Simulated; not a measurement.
# The cost of calculations on Os7

Os7 has 7 atoms, and is taken here with a charge of +1 and with spin multiplicity 8, which need not be its ground state. A run at the RPA@PBE/def2-TZVP level (280 basis functions) took 72 s, on 4 threads of an Arm Neoverse V2, building on an earlier run. Every run below took under five minutes.

Neighbour distances: Os–Os 2.43 to 3.57 Å. Single points, computed with an electronic-structure code. Settings: def2-TZVP (280 functions); unrestricted; no search from other starts; core potential; started from an earlier run. Each run used 4 threads of an Arm Neoverse V2.

| Method | Energy (hartree) | Correlation energy (hartree) | Wall time | Notes |
| --- | --- | --- | --- | --- |
| PBE-D4 | −635.08693 | – | 66 s | also forces |
| r²SCAN-D4 | −634.97353 | – | 3.3 min |  |
| HF | −628.56473 | – | 1.7 min |  |
| B3LYP-D4 | −634.78030 | – | 2.3 min |  |
| PBE0-D4 | −634.50505 | – | 3.0 min |  |
| r²SCANh-D4 | −634.73838 | – | 2.9 min |  |
| MP2 | −631.69813 | −3.13340 | 2.0 min | no frozen orbitals |
| RPA@PBE | −632.49212 | −4.49790 | 72 s | no frozen orbitals |

No ratio to PBE-D4 is drawn for the higher levels, since the runs differ in settings. ⟨S²⟩ of the unrestricted determinant reaches 22.92, against 15.75 for a pure spin state.

The RPA@PBE run was launched with `dft run in.yaml --threads 4 --pin off --events-out ev --progress --plain --max-ram 4787MiB`.

Each time is the wall time of a single run on a host shared with other jobs, which makes it rough. The program was a development build of December 2026, and later builds may differ in speed. Results belong to these settings; their convergence is not shown here.
